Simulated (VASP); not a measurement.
# The cost of calculations on CsMnF6

The system is a crystal of composition CsMnF6. A run at the r²SCAN level (8 atoms, 4×4×4 k mesh) took 6.5 min in VASP, with 1 MPI rank on an AMD EPYC (Zen 5). Every run below took under ten minutes.

Cell: 8 atoms, space group R-3, edges of 5.220 Å, angles of 96°, 17.47 Å³ per atom. Single point with forces and stress, run with VASP 6.6.1. Settings: plane waves to 660 eV with PAW (Cs_sv, F, Mn_pv); a 4×4×4 k mesh; no spin polarisation. r²SCAN took 6.5 min with 1 MPI rank on an AMD EPYC (Zen 5). Result: no gap, pressure −8.6 GPa, largest force 1.900 eV/Å.

The forces show that the atoms are well away from equilibrium. The time of r²SCAN includes a first step with PBE, which took 1.7 min.

Another cell: 8 atoms, space group R-3, edges of 5.325 Å, angles of 96°, 18.54 Å³ per atom. Single point with forces, stress and populations, run with VASP 6.6.1. Settings: plane waves to 600 eV with PAW (Cs_sv, F, Mn_pv); a 4×4×4 shifted k mesh; noncollinear spin. PBEsol+SOC took 9.8 min with 4 MPI ranks on an Intel Xeon Platinum 8488C (Sapphire Rapids). Result: pressure −9.6 GPa, largest force 2.147 eV/Å.

The forces show that the atoms are well away from equilibrium.

Each step of the r²SCAN run was launched with `mpirun -np 1 vasp_std > vasp.out`.

Times are wall-clock times, each measured once on a host shared with other jobs, which makes it rough. The results hold for the settings shown, and need not be converged.
